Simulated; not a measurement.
# What PBE and CCSD(T) cost for CH6AlNO

CH6AlNO has 10 atoms, and is taken here with a charge of −1 and with spin multiplicity 2. A run at the CCSD(T)/def2-SVP level (90 basis functions) needed 31 s, on 1 thread of an Arm Neoverse V2. Every run below took under a minute.

Neighbour distances include: Al–O 1.79 Å, Al–N 1.87 Å, Al–C 2.03 Å, O–H 0.96 Å. Single points, run with an electronic-structure code. Settings: def2-SVP (90 functions); unrestricted. Each one ran with 1 thread of an Arm Neoverse V2.
- PBE: 4.2 s; energy −413.63521 hartree
- HF: 1.6 s; energy −412.43799 hartree
- B3LYP: 5.1 s; energy −414.00642 hartree
- MP2 (8 frozen orbitals): 1.6 s; energy −413.01546 hartree, correlation energy −0.57746 hartree
- CCSD(T) (8 frozen orbitals): 31 s; energy −413.06874 hartree, correlation energy −0.63074 hartree

No ratio to PBE is drawn for B3LYP, MP2 or CCSD(T), because of different settings or searches for a lower state. MP2 gives 92 % of the correlation energy of CCSD(T).

The CCSD(T) run was launched with `dft run job.yaml --threads 1 --pin off --max-ram 3480MiB --events-out events.jsonl --progress --plain --runs-dir runs`.

Times are wall-clock times, each measured once on a host shared with other jobs, which makes it rough. The times of the program are those of a development build of December 2026. Unless noted, its times include a search for a lower state from other starts. Results belong to these settings; their convergence is not shown here.
